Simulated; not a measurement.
CH10AlBSi2: results and run times by method

CH10AlBSi2 has 15 atoms, and is taken here as neutral and with spin multiplicity 1. A run at the CCSD(T)/def2-SVP level (132 basis functions) took 15 s, on 2 threads of an Arm Neoverse V2. Every run below took under a minute.

Neighbour distances include: Al–Si 2.46 to 2.72 Å, Si–C 1.87 Å, Al–C 2.03 Å, B–C 1.52 Å. Single points, run with an electronic-structure code. Each one ran with 2 threads of an Arm Neoverse V2.

Method   Basis                       Energy (hartree)  Correlation energy (hartree)  HOMO–LUMO gap (eV)  Dipole (D)  Wall time  Notes
PBE0     def2-SVPD (192 functions)   −889.60739        –                             6.13                1.47        9.0 s      also forces
MP2      def2-TZVPP (328 functions)  −888.80951        −0.61744                      –                   –           11 s       17 frozen orbitals
CCSD(T)  def2-SVP (132 functions)    −888.43202        −0.60176                      –                   –           15 s       17 frozen orbitals

No ratio to PBE0/def2-SVPD is drawn for MP2/def2-TZVPP or CCSD(T)/def2-SVP, since the runs differ in settings.

The CCSD(T)/def2-SVP run was launched with:
    dft run input.yaml --threads 2 --pin off --max-ram 4350MiB --events-out events.jsonl --progress --plain --runs-dir runs

Each time is the wall time of a single run on a host shared with other jobs, which makes it rough. The program was a development build of December 2026, and later builds may differ in speed. Unless noted, its times include a search for a lower state from other starts. Results belong to these settings; their convergence is not shown here.
